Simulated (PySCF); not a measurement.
# C4H2F3O2: results and run times by method

C4H2F3O2 (SMILES C=C(C(=O)[O-])C(F)(F)F) has 11 atoms, and is taken here with a charge of −1 and with spin multiplicity 1. A TDDFT calculation at the PBE0/def2-SVPD level (211 basis functions) needed 24 s in PySCF, on 1 thread of an Arm Neoverse V2. Every run below took under a minute.

Neighbour distances: C–F 1.34 to 1.38 Å, C–O 1.23 Å, C–C 1.32 to 1.61 Å, C–H 1.08 Å. TDDFT calculations with polarisability, run with PySCF 2.14.0 (with in-house routines). Settings: density fitting. Hardware for each run: 1 thread of an Arm Neoverse V2.
- PBE0 (def2-SVPD, 211 functions; 6 singlets and 2 triplets): 24 s; lowest singlet excitation 3.98 eV, HOMO–LUMO gap 5.42 eV
- X3LYP (aug-pcSseg-1, 252 functions; 3 singlets and 5 triplets): 31 s; lowest singlet excitation 3.79 eV, HOMO–LUMO gap 4.63 eV

No ratio is drawn from the two times, since the runs differ in settings.

Each time is the wall time of a single run on a host shared with other jobs, which makes it rough. Results belong to these settings; their convergence is not shown here.
